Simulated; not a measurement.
# Timings for Ga2O3: PBE, CCSD(T) and more

Ga2O3 has 5 atoms, and is taken here with a charge of −1 and with spin multiplicity 2. A run at the CCSD(T)/def2-SVPD level (145 basis functions) took 2.3 min, on 4 threads of an Arm Neoverse V2, building on an earlier run. Every run below took under five minutes.

Neighbour distances: Ga–Ga 3.01 Å, Ga–O 1.84 to 1.94 Å, O–O 1.40 Å. Single points, computed with an electronic-structure code. Settings: unrestricted; no search from other starts. Each one ran with 4 threads of an Arm Neoverse V2.

| Method | Basis | Energy (hartree) | Correlation energy (hartree) | Wall time | Notes |
| --- | --- | --- | --- | --- | --- |
| PBE-D4 | def2-TZVPD (228 functions) | −4074.74867 | – | 4.9 s | started from an earlier run; also forces |
| r²SCAN-D4 | def2-TZVPD (228 functions) | −4075.41084 | – | 13 s | started from an earlier run |
| HF | STO-3G (51 functions) | −4023.45480 | – | 1.6 s |  |
| PBE0-D4 | def2-TZVPD (228 functions) | −4074.78374 | – | 9.0 s | started from an earlier run |
| r²SCANh-D4 | def2-TZVPD (228 functions) | −4075.36415 | – | 16 s | started from an earlier run |
| ωB97X-V | def2-TZVPD (228 functions) | −4075.07499 | – | 59 s | started from an earlier run |
| B2PLYP | def2-TZVPD (228 functions) | −4074.66931 | – | 12 s | 21 frozen orbitals; started from an earlier run |
| MP2 | def2-TZVPD (228 functions) | −4072.32870 | −1.16486 | 12 s | 21 frozen orbitals; started from an earlier run |
| CCSD(T) | def2-SVPD (145 functions) | −4071.44828 | −1.04867 | 2.3 min | 21 frozen orbitals; started from an earlier run |

No ratio to PBE-D4/def2-TZVPD is drawn for the higher levels, since the runs differ in settings. The highest filled level lies above zero in at least one run, where the extra charge is then held only by the finite basis. ⟨S²⟩ of the unrestricted determinant reaches 2.30, against 0.75 for a pure spin state. The T1 diagnostic reaches 0.049, so coupled cluster is less dependable here than usual.

The CCSD(T)/def2-SVPD run was launched with `dft run in.yaml --threads 4 --pin off --events-out ev --progress --plain --max-ram 4787MiB`.

Each time is the wall time of a single run on a host shared with other jobs, which makes it rough. The times of the program are those of a development build of December 2026. Results belong to these settings; their convergence is not shown here.
